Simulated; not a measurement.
# The cost of calculations on C4H4F2N2O

C4H4F2N2O (SMILES FC(F)Oc1cnc[nH]1) has 13 atoms, and is taken here as neutral and with spin multiplicity 1. A run at the CCSD(T)/def2-SVP level (146 basis functions) finished in 42 s, on 4 threads of an Arm Neoverse V2. Every run below took under a minute.

Neighbour distances include: C–F 1.32 to 1.35 Å, C–O 1.36 to 1.37 Å, C–N 1.31 to 1.37 Å, C–C 1.37 Å. Single points, run with an electronic-structure code. Hardware for each run: 4 threads of an Arm Neoverse V2.
- MP2 (def2-TZVPP, 335 functions; 9 frozen orbitals): 8.4 s; energy −538.39908 hartree, correlation energy −1.75395 hartree
- CCSD(T) (def2-SVP, 146 functions; 9 frozen orbitals): 42 s; energy −537.47220 hartree, correlation energy −1.46446 hartree

No cost ratio is given, since the runs differ in settings.

Another geometry was used too. Neighbour distances include: C–F 1.33 to 1.37 Å, C–O 1.36 to 1.38 Å, C–N 1.30 to 1.37 Å, C–C 1.37 Å. Single point, computed with an electronic-structure code. Settings: def2-SVP (146 functions); no search from other starts. r²SCAN-D4 took 1.7 s on 4 threads of an Arm Neoverse V2. Result: energy −538.56409 hartree.

The CCSD(T)/def2-SVP run was launched with `dft run input.yaml --threads 4 --pin off --max-ram 7830MiB --events-out events.jsonl --progress --plain --runs-dir runs`.

Each time is the wall time of a single run on a shared host, where other jobs can slow it. The program was a development build of December 2026, and later builds may differ in speed. Unless noted, its times include a search for a lower state from other starts. Results belong to these settings; their convergence is not shown here.
